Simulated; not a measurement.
# What PBE and CCSD(T) cost for CH5BFNS

CH5BFNS (SMILES CSB(N)F) has 10 atoms, and is taken here as neutral and with spin multiplicity 1. A run at the CCSD(T)/def2-TZVPP level (236 basis functions) finished in 2.1 min, on 4 threads of an Arm Neoverse V1. Every run below took under five minutes.

Neighbour distances include: C–S 1.81 Å, B–S 1.82 Å, B–F 1.34 Å, B–N 1.40 Å. Single points, run with an electronic-structure code. Hardware for each run: 4 threads of an Arm Neoverse V1.

| Method | Basis | Energy (hartree) | Correlation energy (hartree) | HOMO–LUMO gap (eV) | Dipole (D) | Wall time | Notes |
| --- | --- | --- | --- | --- | --- | --- | --- |
| PBE-D4 | def2-TZVPP (236 functions) | −618.57185 | – | 5.33 | 0.93 | 2.5 s | also forces |
| r²SCAN-D4 | def2-TZVPP (236 functions) | −618.85885 | – | 6.00 | 0.88 | 4.6 s | also forces |
| PBE0-D4 | def2-TZVPP (236 functions) | −618.62056 | – | 7.49 | – | 3.0 s |  |
| ωB97M-V | def2-TZVPP (236 functions) | −618.89542 | – | 11.16 | 0.94 | 10 s | also forces |
| ωB97X-V | def2-TZVPP (236 functions) | −618.86729 | – | 11.82 | – | 7.0 s |  |
| B2PLYP | def2-TZVPP (236 functions) | −618.71135 | – | – | – | 5.5 s | 9 frozen orbitals |
| MP2 | def2-QZVPP (448 functions) | −618.13248 | −0.98132 | – | – | 26 s | 9 frozen orbitals |
| CCSD(T) | def2-TZVPP (236 functions) | −618.11228 | −0.98240 | – | – | 2.1 min | 9 frozen orbitals |

On like hardware and at like settings, r²SCAN-D4/def2-TZVPP took about 1.8 times as long as PBE-D4/def2-TZVPP, and ωB97M-V/def2-TZVPP about 4.0 times. No ratio to PBE-D4/def2-TZVPP is drawn for the other higher levels, since the runs differ in settings.

The CCSD(T)/def2-TZVPP run was launched with `dft run in.yaml --threads 4 --pin off --events-out ev --progress --plain --max-ram 10444MiB`.

Times are wall-clock times, each measured once on a host shared with other jobs, which makes it rough. The times of the program are those of a development build of December 2026. Unless noted, its times include a search for a lower state from other starts. Results belong to these settings; their convergence is not shown here.
